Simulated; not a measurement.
What PBE and CCSD(T) cost for C2H3ClF2Si

C2H3ClF2Si (SMILES C=C[Si](F)(F)Cl) has 9 atoms, and is taken here as neutral and with spin multiplicity 3, which need not be its ground state. A run at the CCSD(T)/cc-pVDZ level (107 basis functions) finished in 5.7 min, on 1 thread of an Arm Neoverse V1. Every run below took under ten minutes.

Neighbour distances include: Si–Cl 2.03 Å, Si–F 1.58 Å, Si–C 1.83 Å, C–C 1.33 Å. Single points, run with an electronic-structure code. Settings: unrestricted. Each run used 1 thread of an Arm Neoverse V1.

Method   Basis                    Energy (hartree)  Correlation energy (hartree)  Wall time  Notes
PBE      cc-pVDZ (107 functions)  −1026.75593       –                             23 s
SVWN5    cc-pVDZ (107 functions)  −1022.74796       –                             13 s
HF       cc-pVDZ (107 functions)  −1024.84554       –                             13 s
B3LYP    6-31G* (104 functions)   −1027.39293       –                             24 s
MP2      cc-pVDZ (107 functions)  −1025.65548       −0.80994                      12 s       14 frozen orbitals
CCSD(T)  cc-pVDZ (107 functions)  −1025.72020       −0.87466                      5.7 min    14 frozen orbitals

No ratio to PBE/cc-pVDZ is drawn for B3LYP/6-31G*, MP2/cc-pVDZ or CCSD(T)/cc-pVDZ, because of different settings or searches for a lower state. MP2/cc-pVDZ gives 93 % of the correlation energy of CCSD(T)/cc-pVDZ.

The CCSD(T)/cc-pVDZ run was launched with:
    dft run job.yaml --threads 1 --pin off --max-ram 2610MiB --events-out events.jsonl --progress --plain --runs-dir runs

Each time is the wall time of a single run on a shared host, where other jobs can slow it. The times of the program are those of a development build of December 2026. Unless noted, its times include a search for a lower state from other starts. Results belong to these settings; their convergence is not shown here.
